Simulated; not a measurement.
# How long does CCSDTQ take for GaAl2?

GaAl2 has 3 atoms, and is taken here with a charge of +1 and with spin multiplicity 3, which need not be its ground state. A run at the CCSDTQ/cc-pVDZ level (63 basis functions) needed 56 s, on one NVIDIA H100 GPU and 2 threads of an AMD EPYC 7R13 (Zen 3). Every run below took under five minutes.

Neighbour distances: Ga–Al 2.49 Å, Al–Al 2.53 Å. Single points, run with an electronic-structure code.

| Method | Basis | Energy (hartree) | Correlation energy (hartree) | Wall time | Hardware | Notes |
| --- | --- | --- | --- | --- | --- | --- |
| PBE | cc-pVDZ (63 functions) | −2408.82889 | – | 6.0 s | 1 thread, AMD EPYC 7R13 (Zen 3) | unrestricted |
| revPBE | cc-pVDZ (63 functions) | −2409.14862 | – | 5.5 s | 1 thread, AMD EPYC 7R13 (Zen 3) | unrestricted |
| r²SCAN | cc-pVDZ (63 functions) | −2409.31071 | – | 21 s | 1 thread, AMD EPYC 7R13 (Zen 3) | unrestricted |
| HF | cc-pVDZ (63 functions) | −2406.77797 | – | 4.4 s | 1 thread, AMD EPYC 7R13 (Zen 3) | unrestricted |
| B3LYP | cc-pVDZ (63 functions) | −2409.46883 | – | 3.8 s | 1 thread, AMD EPYC 7R13 (Zen 3) | unrestricted |
| PBE0 | cc-pVDZ (63 functions) | −2408.90465 | – | 4.2 s | 1 thread, AMD EPYC 7R13 (Zen 3) | unrestricted |
| ωB97M-V | cc-pVDZ (63 functions) | −2409.24970 | – | 17 s | 1 thread, AMD EPYC 7R13 (Zen 3) | unrestricted |
| B2PLYP | cc-pVDZ (63 functions) | −2408.72720 | – | 6.0 s | 1 thread, AMD EPYC 7R13 (Zen 3) | 24 frozen orbitals; unrestricted |
| RPA@PBE | cc-pVDZ (63 functions) | −2407.01989 | −0.27531 | 8.5 s | 1 thread, AMD EPYC 7R13 (Zen 3) | 24 frozen orbitals; unrestricted |
| CCSD(T) | cc-pVDZ (63 functions) | −2406.94611 | −0.16814 | 30 s | 1 thread, AMD EPYC 7R13 (Zen 3) | 24 frozen orbitals; unrestricted |
| CCSD(T) | cc-pVTZ (111 functions) | −2407.05120 | −0.18722 | 52 s | 1 × NVIDIA H100 + 2 threads, AMD EPYC 7R13 (Zen 3) | 24 frozen orbitals; unrestricted; also forces |
| CCSDT(Q) | cc-pVDZ (63 functions) | −2406.94954 | −0.17157 | 68 s | 1 thread, AMD EPYC 7R13 (Zen 3) | 24 frozen orbitals; unrestricted |
| CCSDTQ | cc-pVDZ (63 functions) | −2406.94947 | −0.18423 | 56 s | 1 × NVIDIA H100 + 2 threads, AMD EPYC 7R13 (Zen 3) | 24 frozen orbitals; restricted open-shell |

No ratio to PBE/cc-pVDZ is drawn for the higher levels, because of different hardware or settings or searches for a lower state. ⟨S²⟩ of the unrestricted determinant reaches 2.45, against 2.00 for a pure spin state. CCSDT(Q)/cc-pVDZ lies 3.43 millihartree below CCSD(T)/cc-pVDZ. The T1 diagnostic reaches 0.077, so coupled cluster is less dependable here than usual.

The CCSDTQ/cc-pVDZ run was launched with `dft run in.yaml --threads 2 --pin off --events-out ev --progress --plain --max-ram 15360MiB --backend cuda --devices 0, --max-vram 18GiB`.

Each time is the wall time of a single run on a host shared with other jobs, which makes it rough. Other jobs may have used the GPU too. The program was a development build of December 2026, and later builds may differ in speed. Unless noted, its times include a search for a lower state from other starts. The results hold for the settings shown, and need not be converged.
